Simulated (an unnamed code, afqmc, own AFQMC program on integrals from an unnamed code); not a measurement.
# Al2H2 at 16 levels of theory: results, times and hardware

Al2H2 has 4 atoms, and is taken here as neutral and with spin multiplicity 3, which need not be its ground state. A run at the CCSD(T)/def2-QZVPP level (200 basis functions) took 7.0 s in the unnamed code, on one NVIDIA H100 GPU and 1 thread of an AMD EPYC 7R13 (Zen 3).

Neighbour distances: Al–Al 2.30 Å, Al–H 1.57 Å. The geometry need not be a minimum. Single points, computed with the unnamed code.

| Method | Basis | Energy (hartree) | Correlation energy (hartree) | Wall time | Hardware | Notes |
| --- | --- | --- | --- | --- | --- | --- |
| PBE | cc-pVDZ (46 functions) | −485.68434 | – | 2.3 s | 1 thread, AMD EPYC 7R43 (Zen 3) | unrestricted |
| r²SCAN | cc-pVDZ (46 functions) | −485.90729 | – | 3.4 s | 1 thread, AMD EPYC 7R43 (Zen 3) | unrestricted |
| HF | cc-pVDZ (46 functions) | −484.92077 | – | 0.94 s | 1 thread, AMD EPYC 7R43 (Zen 3) | unrestricted |
| B3LYP | cc-pVDZ (46 functions) | −486.00112 | – | 2.9 s | 1 thread, AMD EPYC 7R43 (Zen 3) | unrestricted |
| PBE0 | cc-pVDZ (46 functions) | −485.73370 | – | 2.4 s | 1 thread, AMD EPYC 7R43 (Zen 3) | unrestricted |
| ωB97M-V | cc-pVDZ (46 functions) | −485.91223 | – | 9.0 s | 1 thread, AMD EPYC 7R43 (Zen 3) | unrestricted |
| B2PLYP | cc-pVDZ (46 functions) | −485.71184 | – | 1.9 s | 1 thread, AMD EPYC 7R43 (Zen 3) | 10 frozen orbitals; unrestricted |
| MP2 | cc-pVDZ (46 functions) | −485.02235 | −0.10157 | 0.42 s | 1 thread, Arm Neoverse V1 | 10 frozen orbitals; unrestricted; density fitting; also forces |
| RPA@PBE | cc-pVDZ (46 functions) | −485.14693 | −0.24404 | 1.8 s | 1 thread, AMD EPYC 7R43 (Zen 3) | 10 frozen orbitals; unrestricted |
| MRCISD+Q(4,4) | cc-pVDZ (46 functions) | −485.05875 | – | 7.5 s | 1 thread, AMD EPYC 7R43 (Zen 3) | frozen core; restricted open-shell |
| CCSD(T) | cc-pVDZ (46 functions) | −485.05805 | −0.13729 | 3.3 s | 1 thread, AMD EPYC 7R43 (Zen 3) | 10 frozen orbitals; unrestricted |
| CCSD(T) | def2-QZVPP (200 functions) | −485.11311 | −0.16860 | 7.0 s | 1 × NVIDIA H100 + 1 thread, AMD EPYC 7R13 (Zen 3) | 10 frozen orbitals; unrestricted |
| CCSDT | 6-31G (30 functions) | −484.94090 | −0.08320 | 12 s | 1 thread, Intel Xeon at 2.5 GHz | 10 frozen orbitals; unrestricted; no search from other starts; density fitting; also forces |
| CCSDT(Q) | cc-pVDZ (46 functions) | −485.05973 | −0.13896 | 16 s | 1 thread, AMD EPYC 7R43 (Zen 3) | 10 frozen orbitals; unrestricted |
| CCSDTQ | 6-31G (30 functions) | −484.94111 | −0.08340 | 18 s | 1 × NVIDIA H100 + 1 thread, AMD EPYC 7R13 (Zen 3) | 10 frozen orbitals; unrestricted |
| full CI | 6-31G (30 functions) | −484.94112 | – | 96 s | 1 thread, Arm Neoverse N1 | 10 frozen orbitals; restricted open-shell |

No ratio to PBE/cc-pVDZ is drawn for the higher levels, because of different hardware or settings or searches for a lower state. CCSDT(Q)/cc-pVDZ lies 1.68 millihartree below CCSD(T)/cc-pVDZ.

The geometry is the same as above. Single point, run with afqmc (an in-house AFQMC program). Settings: cc-pVDZ (46 functions); unrestricted; 8 correlated electrons; integrals made beforehand. AFQMC/CISD (phaseless, with the CISD trial state; statistical error 0.08 millihartree) result: energy −485.05905 hartree.

The CCSD(T)/def2-QZVPP run was launched with `dft run in.yaml --threads 1 --pin off --events-out ev --progress --plain --max-ram 24576MiB --backend cuda --devices 0, --max-vram 18GiB`.

Times are wall-clock times, each measured once on a shared host, where other jobs can slow it. Other jobs may have used the GPU too. The times of the unnamed code are those of a development build of December 2026. Unless noted, its times include a search for a lower state from other starts. Results belong to these settings; their convergence is not shown here.
